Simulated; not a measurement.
# Timings for C2HMgP: r²SCAN, CCSD(T) and more

C2HMgP (SMILES [Mg][C][C][PH]) has 5 atoms, and is taken here as neutral and with spin multiplicity 3, which need not be its ground state. A run at the CCSD(T)/def2-TZVPP level (150 basis functions) needed 8.6 min, on 1 thread of an Arm Neoverse V1. Every run below took under ten minutes.

Neighbour distances: C–P 1.72 Å, Mg–C 2.06 Å, C–C 1.25 Å, P–H 1.44 Å. Single points, computed with an electronic-structure code. Settings: unrestricted. Each run used 1 thread of an Arm Neoverse V1.

| Method | Basis | Energy (hartree) | Correlation energy (hartree) | Dipole (D) | Wall time | Notes |
| --- | --- | --- | --- | --- | --- | --- |
| PBE0 | def2-TZVPD (161 functions) | −617.83701 | – | 3.03 | 13 s | also forces |
| CCSD(T) | def2-TZVPP (150 functions) | −617.27727 | −0.64821 | – | 8.6 min | 8 frozen orbitals |

No cost ratio is given, since the runs differ in settings. ⟨S²⟩ of the unrestricted determinant reaches 2.25, against 2.00 for a pure spin state.

Another geometry was used too. Neighbour distances: C–P 1.73 Å, Mg–C 2.13 Å, C–C 1.23 Å, P–H 1.41 Å. Single point, run with an electronic-structure code. Settings: def2-SVP (69 functions); unrestricted; no search from other starts. r²SCAN-D4 took 3.9 s on 1 thread of an Arm Neoverse V1. Result: energy −617.79312 hartree.

The CCSD(T)/def2-TZVPP run was launched with `dft run input.yaml --threads 1 --pin off --max-ram 2610MiB --events-out events.jsonl --progress --plain --runs-dir runs`.

Each time is the wall time of a single run on a shared host, where other jobs can slow it. The times of the program are those of a development build of December 2026. Unless noted, its times include a search for a lower state from other starts. The results hold for the settings shown, and need not be converged.
